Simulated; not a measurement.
# B2H2Cl: results and run times by method

B2H2Cl has 5 atoms, and is taken here as neutral and with spin multiplicity 2. A geometry optimisation at the PBE0-D4/def2-TZVP level (111 basis functions) finished in 3.1 min, on 2 threads of an Arm Neoverse V2.

Neighbour distances at the start: B–Cl 1.82 to 2.09 Å, B–H 1.20 to 1.21 Å. Geometry optimisation, computed with an electronic-structure code. Settings: def2-TZVP (111 functions); unrestricted. PBE0-D4 took 3.1 min on 2 threads of an Arm Neoverse V2. Result: energy −510.85656 hartree, dipole 1.89 D.

Neighbour distances at the start: B–Cl 1.56 to 1.68 Å, B–H 1.20 Å. Geometry optimisation, computed with an electronic-structure code. Settings: def2-SVP (56 functions); unrestricted. PBE-D4 took 25 s on 2 threads of an Arm Neoverse V2. Result: energy −510.45326 hartree, dipole 1.18 D.

The PBE0-D4/def2-TZVP run was launched with `dft run in.yaml --threads 2 --pin off --events-out ev --progress --plain --max-ram 4352MiB`.

Each time is the wall time of a single run on a host shared with other jobs, which makes it rough. The program was a development build of December 2026, and later builds may differ in speed. Unless noted, its times include a search for a lower state from other starts. The results hold for the settings shown, and need not be converged.
